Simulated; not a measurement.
What PBE and CCSD(T) cost for AlNH6O3

AlNH6O3 has 11 atoms, and is taken here as neutral and with spin multiplicity 1. A run at the CCSD(T)/def2-TZVPP level (250 basis functions) finished in 93 s, on 8 threads of an Arm Neoverse V2. Every run below took under five minutes.

Neighbour distances: Al–O 1.72 Å, Al–N 2.01 Å, O–H 0.95 Å, N–H 1.01 Å. The geometry need not be a minimum. Single points, computed with an electronic-structure code. Hardware for each run: 8 threads of an Arm Neoverse V2.

Method     Basis                       Energy (hartree)  Correlation energy (hartree)  HOMO–LUMO gap (eV)  Wall time  Notes
LDA        def2-TZVPP (250 functions)  −523.68612        –                             –                   0.75 s
PBE-D4     def2-TZVPP (250 functions)  −526.38390        –                             –                   1.1 s
B97M-V     def2-TZVPP (250 functions)  −526.68872        –                             –                   4.4 s
r²SCAN-D4  def2-TZVPP (250 functions)  −526.66629        –                             –                   2.3 s
HF         STO-3G (35 functions)       −517.88758        –                             –                   0.10 s
B3LYP-D4   def2-TZVPP (250 functions)  −526.86995        –                             –                   1.4 s
PBE0-D4    def2-TZVPP (250 functions)  −526.41157        –                             7.94                1.6 s
ωB97M-V    def2-TZVPP (250 functions)  −526.72303        –                             –                   4.5 s
PBE-QIDH   def2-TZVPP (250 functions)  −526.29115        –                             –                   3.0 s      9 frozen orbitals
MP2        def2-QZVPP (478 functions)  −525.96652        −1.12572                      –                   12 s       9 frozen orbitals
RPA@PBE    def2-TZVPP (250 functions)  −526.36997        −1.60644                      –                   3.4 s      9 frozen orbitals
CCSD(T)    def2-TZVPP (250 functions)  −525.91499        −1.09629                      –                   93 s       9 frozen orbitals

With matching settings and hardware, PBE-QIDH/def2-TZVPP took about 2.6 times as long as PBE-D4/def2-TZVPP, RPA@PBE/def2-TZVPP about 2.9 times and CCSD(T)/def2-TZVPP about 80 times. No ratio to PBE-D4/def2-TZVPP is drawn for MP2/def2-QZVPP, since the runs differ in settings.

The CCSD(T)/def2-TZVPP run was launched with:
    dft run in.yaml --threads 8 --pin off --events-out ev --progress --plain --max-ram 19148MiB

Each time is the wall time of a single run on a host shared with other jobs, which makes it rough. The program was a development build of December 2026, and later builds may differ in speed. Unless noted, its times include a search for a lower state from other starts. Results belong to these settings; their convergence is not shown here.
